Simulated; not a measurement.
# What PBE and CCSD(T) cost for C2H4MgO

C2H4MgO has 8 atoms, and is taken here as neutral and with spin multiplicity 1. A run at the CCSD(T)/def2-TZVPP level (181 basis functions) finished in 86 s, on 2 threads of an Arm Neoverse V1. Every run below took under five minutes.

Neighbour distances include: Mg–O 1.84 Å, Mg–C 2.07 to 2.31 Å, C–O 1.42 Å, C–C 1.55 Å. Single points, computed with an electronic-structure code. Settings: def2-TZVPP (181 functions). Each one ran with 2 threads of an Arm Neoverse V1.
- PBE-D4: 2.2 s; energy −353.64712 hartree
- r²SCAN-D4: 4.5 s; energy −353.83896 hartree
- B3LYP-D4: 3.2 s; energy −353.98231 hartree
- PBE0-D4: 3.1 s; energy −353.66834 hartree, HOMO–LUMO gap 3.88 eV
- ωB97M-V: 11 s; energy −353.87303 hartree
- CCSD(T) (4 frozen orbitals): 86 s; energy −353.38641 hartree, correlation energy −0.84297 hartree

With matching settings and hardware, r²SCAN-D4 took about 2.0 times as long as PBE-D4, ωB97M-V about 4.8 times and CCSD(T) about 39 times.

The CCSD(T) run was launched with `dft run in.yaml --threads 2 --pin off --events-out ev --progress --plain --max-ram 4352MiB`.

Times are wall-clock times, each measured once on a shared host, where other jobs can slow it. The program was a development build of December 2026, and later builds may differ in speed. Unless noted, its times include a search for a lower state from other starts. Results belong to these settings; their convergence is not shown here.
